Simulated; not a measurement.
How long does r²SCAN take for Ta2GaC?

The system is a crystal of composition Ta2GaC. A relaxation of cell and atoms at the r²SCAN level (8 atoms, 15×15×4 k mesh) finished in 6.6 min, on 1 thread of an Arm Neoverse V1. Every run below took under ten minutes.

Starting cell: 8 atoms, space group P6_3/mmc, edges of 3.105, 3.105 and 13.726 Å, angles of 90°, 90° and 120°, 14.33 Å³ per atom. Relaxations of cell and atoms, computed with an electronic-structure code. Settings: a 15×15×4 k mesh; no spin polarisation.

Method  Basis        Relaxed volume (Å³/atom)  Gap (eV)  Wall time  Hardware
PBE     PAW, 420 eV  14.40                     none      82 s       1 thread, Intel Xeon 6975P-C (Granite Rapids)
r²SCAN  PAW, 500 eV  14.15                     none      6.6 min    1 thread, Arm Neoverse V1

No ratio is drawn from the two times, since the runs differ in hardware and settings.

The r²SCAN run was launched with:
    dft run input.yaml --threads 1 --pin off --max-ram 2560MiB --backend cpu --events-out ev --progress --plain --runs-dir out

Each time is the wall time of a single run on a host shared with other jobs, which makes it rough. The program was a development build of December 2026, and later builds may differ in speed. Results belong to these settings; their convergence is not shown here.
